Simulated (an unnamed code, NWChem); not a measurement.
# How long does B3LYP take for CH4AsN?

CH4AsN (SMILES C1N[AsH]1) has 7 atoms, and is taken here as neutral and with spin multiplicity 1. A run at the B3LYP/6-31G* level (73 basis functions) finished in 38 s in NWChem, on 1 thread of an Intel Xeon Platinum 8488C (Sapphire Rapids).

Neighbour distances include: As–N 1.92 Å, C–As 1.96 Å, C–N 1.43 Å, As–H 1.54 Å. Single points with forces, run with NWChem 7.3.0. Each one ran with 1 thread of an Intel Xeon Platinum 8488C (Sapphire Rapids).
- HF (3-21G, 48 functions): 4.8 s; energy −2317.48156 hartree, HOMO–LUMO gap 12.62 eV, dipole 2.26 D
- B3LYP (6-31G*, 73 functions; Cartesian functions): 38 s; energy −2330.84389 hartree, HOMO–LUMO gap 5.99 eV, dipole 1.90 D

No cost ratio is given, since the runs differ in settings.

Neighbour distances at the start include: As–N 1.96 Å, C–As 2.00 Å, C–N 1.43 Å, As–H 1.56 Å. Geometry optimisation, run with the unnamed code. Settings: def2-TZVP (134 functions), r²SCAN-D4. Result: energy −2331.07001 hartree, dipole 1.66 D.

The B3LYP/6-31G* run was launched with `nwchem geom.nw > geom.out`.

Each time is the wall time of a single run on a shared host, where other jobs can slow it. The unnamed code was a development build of December 2026. Results belong to these settings; their convergence is not shown here.
